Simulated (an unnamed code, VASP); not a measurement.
# GaAl5: results and run times by method

The system is a crystal of composition GaAl5. A run at the r²SCAN level (6 atoms, 8×8×8 k mesh) needed 26 s in the unnamed code, on 1 thread of an Arm Neoverse V2.

Starting cell: 6 atoms, space group Cmmm, edges of 6.290, 6.290 and 4.075 Å, angles of 90°, 90° and 141.5°, 16.71 Å³ per atom. Relaxation of cell and atoms, run with VASP 6.6.1. Settings: plane waves to 500 eV with PAW (Al, Ga_d); an 8×8×8 k mesh; no spin polarisation; PBE. Result: relaxed volume 16.76 Å³/atom, no gap.

Another cell: 6 atoms, space group Cmmm, edges of 6.501, 6.501 and 4.022 Å, angles of 90°, 90° and 143.7°, 16.75 Å³ per atom. Single point with forces and stress, computed with the unnamed code. Settings: plane waves to 500 eV with PAW; an 8×8×8 k mesh; no spin polarisation. r²SCAN took 26 s on 1 thread of an Arm Neoverse V2. Result: no gap, pressure −3.2 GPa, largest force 0.005 eV/Å.

The r²SCAN run was launched with `dft run input.yaml --threads 1 --pin off --max-ram 2560MiB --backend cpu --events-out ev --progress --plain --runs-dir out`.

Each time is the wall time of a single run on a shared host, where other jobs can slow it. The unnamed code was a development build of December 2026, and later builds may differ in speed. The results hold for the settings shown, and need not be converged.
